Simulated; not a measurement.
# The cost of calculations on C4H5FO2Se

C4H5FO2Se (SMILES O=C(O)C=C[Se]CF) has 13 atoms, and is taken here as neutral and with spin multiplicity 1. A run at the CCSD(T)/def2-SVP level (155 basis functions) needed 70 s, on 4 threads of an Arm Neoverse V1. Every run below took under five minutes.

Neighbour distances include: C–Se 1.87 to 1.95 Å, C–F 1.36 Å, C–O 1.21 to 1.34 Å, C–C 1.35 to 1.46 Å. Single points, computed with an electronic-structure code. Each run used 4 threads of an Arm Neoverse V1.
- MP2 (def2-TZVPP, 335 functions; 16 frozen orbitals): 15 s; energy −2805.16997 hartree, correlation energy −1.62785 hartree
- CCSD(T) (def2-SVP, 155 functions; 16 frozen orbitals): 70 s; energy −2804.14683 hartree, correlation energy −1.38800 hartree

No cost ratio is given, since the runs differ in settings.

Another geometry was used too. Neighbour distances include: C–Se 1.87 to 1.98 Å, C–F 1.36 Å, C–O 1.21 to 1.36 Å, C–C 1.34 to 1.46 Å. Single point, run with an electronic-structure code. Settings: def2-SVP (155 functions); no search from other starts. r²SCAN-D4 took 2.3 s on 4 threads of an Arm Neoverse V1. Result: energy −2806.45149 hartree.

The CCSD(T)/def2-SVP run was launched with `dft run input.yaml --threads 4 --pin off --max-ram 7830MiB --events-out events.jsonl --progress --plain --runs-dir runs`.

Times are wall-clock times, each measured once on a host shared with other jobs, which makes it rough. The times of the program are those of a development build of December 2026. Unless noted, its times include a search for a lower state from other starts. Results belong to these settings; their convergence is not shown here.
